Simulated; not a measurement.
# What PBE and CCSD(T) cost for C7H9N

C7H9N has 17 atoms, and is taken here with a charge of +1 and with spin multiplicity 2. A run at the CCSD(T)/def2-TZVPP level (374 basis functions) needed 2.2 min, on one NVIDIA H100 GPU and 2 threads of an AMD EPYC 7R13 (Zen 3). Every run below took under five minutes.

Neighbour distances: C–N 1.15 Å, C–C 1.33 to 1.53 Å, C–H 1.08 to 1.10 Å. Single points, computed with an electronic-structure code. Settings: unrestricted. Hardware for each run: one NVIDIA H100 GPU and 2 threads of an AMD EPYC 7R13 (Zen 3).

| Method | Basis | Energy (hartree) | Correlation energy (hartree) | Wall time | Notes |
| --- | --- | --- | --- | --- | --- |
| PBE-D4 | def2-TZVPP (374 functions) | −326.23968 | – | 11 s |  |
| r²SCAN-D4 | def2-TZVPP (374 functions) | −326.46354 | – | 6.5 s |  |
| B3LYP-D4 | def2-TZVPP (374 functions) | −326.68143 | – | 4.6 s |  |
| PBE0-D4 | def2-TZVPP (374 functions) | −326.26874 | – | 4.6 s |  |
| ωB97M-V | def2-TZVPP (374 functions) | −326.51263 | – | 5.5 s |  |
| B2PLYP | def2-TZVPP (374 functions) | −326.36029 | – | 3.6 s | 8 frozen orbitals |
| MP2 | def2-QZVPP (726 functions) | −325.91772 | −1.34739 | 11 s | 8 frozen orbitals |
| CCSD(T) | def2-TZVPP (374 functions) | −325.93938 | −1.38278 | 2.2 min | 8 frozen orbitals |

No ratio to PBE-D4/def2-TZVPP is drawn for the higher levels, because of different settings or searches for a lower state.

The CCSD(T)/def2-TZVPP run was launched with `dft run in.yaml --threads 2 --pin off --events-out ev --progress --plain --max-ram 20480MiB --backend cuda --devices 0, --max-vram 18GiB`.

Times are wall-clock times, each measured once on a host shared with other jobs, which makes it rough. Other jobs may have used the GPU too. The times of the program are those of a development build of December 2026. Unless noted, its times include a search for a lower state from other starts. The results hold for the settings shown, and need not be converged.
